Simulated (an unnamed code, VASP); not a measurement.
# K2NaCl3: results and run times by method

The system is a crystal of composition K2NaCl3. A relaxation of cell and atoms at the r²SCAN+rVV10 level (6 atoms, 6×6×6 k mesh) took 12 min in the unnamed code, on 2 threads of an AMD EPYC 7R13 (Zen 3).

Starting cell: 6 atoms, space group Imm2, edges of 8.274 Å, angles of 146.9°, 58.4° and 133.3°, 37.19 Å³ per atom. Relaxation of cell and atoms, run with the unnamed code. Further output: fields on a grid. Settings: plane waves to 500 eV with PAW; a 6×6×6 k mesh; no spin polarisation. r²SCAN+rVV10 took 12 min on 2 threads of an AMD EPYC 7R13 (Zen 3). Result: relaxed volume 27.65 Å³/atom, gap 5.66 eV.

Another cell: 12 atoms, edges of 16.482, 8.231 and 8.270 Å, angles of 146.7°, 58.7° and 132.9°, 37.26 Å³ per atom. Single point with forces, stress and fields on a grid, run with VASP 6.6.1. Settings: plane waves to 500 eV with PAW (Cl, K_sv, Na_pv); a 4×4×4 k mesh; no spin polarisation; PBEsol. Result: gap 4.77 eV, pressure 0.0 GPa, largest force 0.007 eV/Å.

The r²SCAN+rVV10 run was launched with `dft run input.yaml --threads 2 --pin off --max-ram 29491MiB --backend cpu --events-out ev --progress --plain --runs-dir out`.

Times are wall-clock times, each measured once on a shared host, where other jobs can slow it. The times of the unnamed code are those of a development build of December 2026. Gaps are read on the k mesh, which can miss the band edges. Results belong to these settings; their convergence is not shown here.
